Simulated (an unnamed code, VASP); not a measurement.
# Timings for ScSi2: PBE and more

The system is a crystal of composition ScSi2.

Cell: 6 atoms, space group Cmcm, edges of 7.501, 7.501 and 3.682 Å, angles of 90°, 90° and 150.9°, 16.78 Å³ per atom. Single points with forces and stress, run with the unnamed code. Settings: an 8×8×8 k mesh; no spin polarisation. Each run used 1 thread of an Arm Neoverse N1.

| Method | Basis | Gap (eV) | Pressure (GPa) | Largest force (eV/Å) | Wall time | Notes |
| --- | --- | --- | --- | --- | --- | --- |
| PBE | PAW, 420 eV | none | 0.0 | 0.001 | 3.2 min | also bands on a path, DOS, Bader charges, populations and fields on a grid |
| r²SCAN | PAW, 500 eV | none | −0.5 | 0.244 | 73 s |  |

No cost ratio is given, since the runs differ in settings.

Another cell: 6 atoms, space group Cmcm, edges of 3.799, 7.708 and 3.669 Å, angles of 90°, 90° and 75.7°, 17.36 Å³ per atom. Single point with forces and stress, run with VASP 6.6.1. Settings: plane waves to 400 eV with PAW (Sc_sv, Si); a 3×3×3 k mesh; no spin polarisation. HSE06 result: no gap, pressure −4.1 GPa, largest force 0.370 eV/Å.

Each step of the HSE06 run was launched with `mpirun -np 1 vasp_std > vasp.out`.

Each time is the wall time of a single run on a shared host, where other jobs can slow it. The unnamed code was a development build of December 2026, and later builds may differ in speed. The 3×3×3 mesh is coarse, and a denser one would cost more. Results belong to these settings; their convergence is not shown here.
